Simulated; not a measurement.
# What PBE and PBE0 cost for VH4O3Cl2

VH4O3Cl2 has 10 atoms, and is taken here with a charge of +1 and with spin multiplicity 3, which need not be its ground state. A run at the PBE0-D4/def2-TZVP level (236 basis functions) needed 17 s, on 4 threads of an Intel Xeon 6975P-C (Granite Rapids).

Neighbour distances: V–Cl 2.27 Å, V–O 1.54 to 2.05 Å, O–H 0.97 Å. Single points, computed with an electronic-structure code. Settings: def2-TZVP (236 functions); unrestricted; no search from other starts. Each one ran with 4 threads of an Intel Xeon 6975P-C (Granite Rapids).

| Method | Energy (hartree) | Wall time | Notes |
| --- | --- | --- | --- |
| PBE-D4 | −2091.67467 | 3.6 s | started from an earlier run |
| revPBE-D4 | −2092.17922 | 3.2 s | started from an earlier run |
| PBE0-D4 | −2091.71406 | 17 s |  |

No ratio to PBE-D4 is drawn for PBE0-D4, since the runs differ in settings.

The PBE0-D4 run was launched with `dft run in.yaml --threads 4 --pin off --events-out ev --progress --plain --max-ram 8704MiB`.

Each time is the wall time of a single run on a host shared with other jobs, which makes it rough. The times of the program are those of a development build of December 2026. Results belong to these settings; their convergence is not shown here.
